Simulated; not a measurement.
# How long does CCSD(T) take for C2H10NPSi?

C2H10NPSi (SMILES CC([SiH3])NP) has 15 atoms, and is taken here as neutral and with spin multiplicity 1. A run at the CCSD(T)/def2-TZVPP level (317 basis functions) finished in 14 s, on one NVIDIA H100 GPU and 2 threads of an AMD EPYC 7R13 (Zen 3). Every run below took under a minute.

Neighbour distances include: P–N 1.69 Å, Si–C 1.90 Å, C–N 1.45 Å, C–C 1.52 Å. Single points, computed with an electronic-structure code. Hardware for each run: one NVIDIA H100 GPU and 2 threads of an AMD EPYC 7R13 (Zen 3).

| Method | Basis | Energy (hartree) | Correlation energy (hartree) | HOMO–LUMO gap (eV) | Dipole (D) | Wall time | Notes |
| --- | --- | --- | --- | --- | --- | --- | --- |
| PBE-D4 | def2-TZVPP (317 functions) | −767.39217 | – | 4.72 | 1.97 | 11 s | also forces |
| r²SCAN-D4 | def2-TZVPP (317 functions) | −767.74387 | – | 5.31 | 2.00 | 12 s | also forces |
| PBE0-D4 | def2-TZVPP (317 functions) | −767.47237 | – | 6.90 | – | 11 s |  |
| ωB97M-V | def2-TZVPP (317 functions) | −767.75677 | – | 10.88 | 1.85 | 12 s | also forces |
| ωB97X-V | def2-TZVPP (317 functions) | −767.74360 | – | 11.30 | – | 9.5 s |  |
| B2PLYP | def2-TZVPP (317 functions) | −767.50671 | – | – | – | 8.5 s | 13 frozen orbitals |
| MP2 | def2-QZVPP (611 functions) | −766.66844 | −0.91059 | – | – | 12 s | 13 frozen orbitals |
| CCSD(T) | def2-TZVPP (317 functions) | −766.68831 | −0.95619 | – | – | 14 s | 13 frozen orbitals |

No ratio to PBE-D4/def2-TZVPP is drawn for the higher levels, because of different settings or a GPU on a shared host.

The CCSD(T)/def2-TZVPP run was launched with `dft run in.yaml --threads 2 --pin off --events-out ev --progress --plain --max-ram 32768MiB --backend cuda --devices 0, --max-vram 18GiB`.

Times are wall-clock times, each measured once on a shared host, where other jobs can slow it. Other jobs may have used the GPU too. The program was a development build of December 2026, and later builds may differ in speed. Unless noted, its times include a search for a lower state from other starts. Results belong to these settings; their convergence is not shown here.
